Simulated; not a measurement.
# C4H12BN at 9 levels of theory: results, times and hardware

C4H12BN has 18 atoms, and is taken here as neutral and with spin multiplicity 1. A run at the CCSD(T)/def2-SVP level (144 basis functions) took 31 s, on 4 threads of an AMD EPYC 7R43 (Zen 3), building on an earlier run.

Neighbour distances: C–N 1.45 Å, B–N 1.42 Å, B–C 1.59 Å, C–H 1.10 to 1.11 Å. Single points, computed with an electronic-structure code. Settings: no search from other starts. Hardware for each run: 4 threads of an AMD EPYC 7R43 (Zen 3).

| Method | Basis | Energy (hartree) | Correlation energy (hartree) | HOMO–LUMO gap (eV) | Dipole (D) | Wall time | Notes |
| --- | --- | --- | --- | --- | --- | --- | --- |
| BLYP-D4 | def2-TZVP (258 functions) | −239.27656 | – | 5.53 | – | 3.1 s | started from an earlier run |
| PBE-D4 | def2-TZVP (258 functions) | −239.05405 | – | 5.52 | 1.30 | 4.3 s | started from an earlier run; also forces |
| r²SCAN-D4 | def2-TZVP (258 functions) | −239.23592 | – | 6.06 | – | 5.5 s | started from an earlier run |
| HF | STO-3G (42 functions) | −234.79899 | – | 17.25 | – | 0.25 s |  |
| CAM-B3LYP-D4 | def2-TZVP (258 functions) | −239.25894 | – | 9.80 | – | 5.5 s | started from an earlier run |
| PBE0-D4 | def2-TZVP (258 functions) | −239.09575 | – | 7.72 | – | 5.5 s | started from an earlier run |
| B2PLYP | def2-TZVP (258 functions) | −239.14664 | – | – | – | 8.0 s | 6 frozen orbitals; started from an earlier run |
| MP2 | def2-TZVP (258 functions) | −238.71614 | −0.99517 | – | – | 4.8 s | 6 frozen orbitals; started from an earlier run |
| CCSD(T) | def2-SVP (144 functions) | −238.41183 | −0.94407 | – | – | 31 s | 6 frozen orbitals; started from an earlier run |

No ratio to PBE-D4/def2-TZVP is drawn for the higher levels, since the runs differ in settings.

The CCSD(T)/def2-SVP run was launched with `dft run in.yaml --threads 4 --pin off --events-out ev --progress --plain --max-ram 4787MiB`.

Each time is the wall time of a single run on a host shared with other jobs, which makes it rough. The times of the program are those of a development build of December 2026. Results belong to these settings; their convergence is not shown here.
